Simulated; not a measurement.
# How long does CCSD(T) take for C2H7AlClN?

C2H7AlClN has 12 atoms, and is taken here as neutral and with spin multiplicity 1. A run at the CCSD(T)/def2-TZVPP level (275 basis functions) needed 2.6 min, on 4 threads of an Arm Neoverse V2. Every run below took under five minutes.

Neighbour distances include: C–Cl 1.81 Å, Al–N 2.01 Å, Al–C 1.94 to 1.97 Å, C–N 1.53 Å. Single points, run with an electronic-structure code. Each run used 4 threads of an Arm Neoverse V2.

| Method | Basis | Energy (hartree) | Correlation energy (hartree) | HOMO–LUMO gap (eV) | Dipole (D) | Wall time | Notes |
| --- | --- | --- | --- | --- | --- | --- | --- |
| LDA | def2-TZVPP (275 functions) | −834.12629 | – | 4.80 | – | 1.2 s |  |
| revPBE-D4 | def2-TZVPP (275 functions) | −837.72542 | – | 4.88 | – | 1.9 s |  |
| B97M-V | def2-TZVPP (275 functions) | −837.69616 | – | 5.39 | – | 8.5 s |  |
| r²SCAN-D4 | def2-TZVPP (275 functions) | −837.74298 | – | 5.56 | 4.98 | 4.6 s | also forces |
| HF | pcseg-2 (256 functions) | −835.73589 | – | – | – | 3.1 s | unrestricted |
| HSE06-D4 | def2-TZVPP (275 functions) | −837.43606 | – | 6.19 | – | 3.3 s |  |
| LC-ωPBE | def2-TZVPP (275 functions) | −837.59118 | – | 11.85 | – | 2.5 s |  |
| PBE0-D4 | def2-TZVPP (275 functions) | −837.45828 | – | 6.96 | – | 3.0 s |  |
| B2PLYP | def2-TZVPP (275 functions) | −837.51066 | – | – | – | 5.5 s | 13 frozen orbitals |
| MP2 | def2-QZVPP (521 functions) | −836.67001 | −0.89804 | – | – | 22 s | 13 frozen orbitals |
| RPA@PBE | def2-TZVPP (275 functions) | −837.09367 | −1.40273 | – | – | 5.5 s | 13 frozen orbitals |
| CCSD(T) | def2-TZVPP (275 functions) | −836.67189 | −0.92626 | – | – | 2.6 min | 13 frozen orbitals |

With matching settings and hardware, B2PLYP/def2-TZVPP took about 4.4 times as long as LDA/def2-TZVPP, RPA@PBE/def2-TZVPP about 4.4 times and CCSD(T)/def2-TZVPP about 120 times. No ratio to LDA/def2-TZVPP is drawn for r²SCAN-D4/def2-TZVPP or MP2/def2-QZVPP, since the runs differ in settings.

The CCSD(T)/def2-TZVPP run was launched with `dft run in.yaml --threads 4 --pin off --events-out ev --progress --plain --max-ram 10444MiB`.

Each time is the wall time of a single run on a shared host, where other jobs can slow it. The times of the program are those of a development build of December 2026. Unless noted, its times include a search for a lower state from other starts. The results hold for the settings shown, and need not be converged.
